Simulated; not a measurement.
# Timings for CH5FOSi: PBE and PBE0

CH5FOSi has 9 atoms, and is taken here as neutral and with spin multiplicity 1. A run at the PBE0/def2-TZVPD level (205 basis functions) needed 4.5 s, on 2 threads of an Intel Xeon at 2.5 GHz (Skylake/Cascade Lake). Every run below took under a minute.

Neighbour distances include: Si–F 1.61 Å, Si–O 1.91 Å, Si–C 1.86 Å, O–H 0.98 Å. Single point, run with an electronic-structure code. Settings: def2-TZVPD (205 functions); no search from other starts. PBE0 took 4.5 s on 2 threads of an Intel Xeon at 2.5 GHz (Skylake/Cascade Lake). Result: energy −505.43918 hartree.

Neighbour distances at the start include: Si–F 1.59 Å, Si–O 1.63 Å, Si–C 1.79 Å, O–H 0.97 to 0.99 Å. Geometry optimisation, computed with an electronic-structure code. Settings: def2-SVP (85 functions). PBE-D4 took 14 s on 2 threads of an Intel Xeon Platinum 8488C (Sapphire Rapids). Result: energy −505.06487 hartree, dipole 2.99 D.

The PBE0/def2-TZVPD run was launched with `dft run input.yaml --threads 2 --pin off --max-ram 4350MiB --events-out events.jsonl --progress --plain --runs-dir runs`.

Times are wall-clock times, each measured once on a host shared with other jobs, which makes it rough. The times of the program are those of a development build of December 2026. Unless noted, its times include a search for a lower state from other starts. The results hold for the settings shown, and need not be converged.
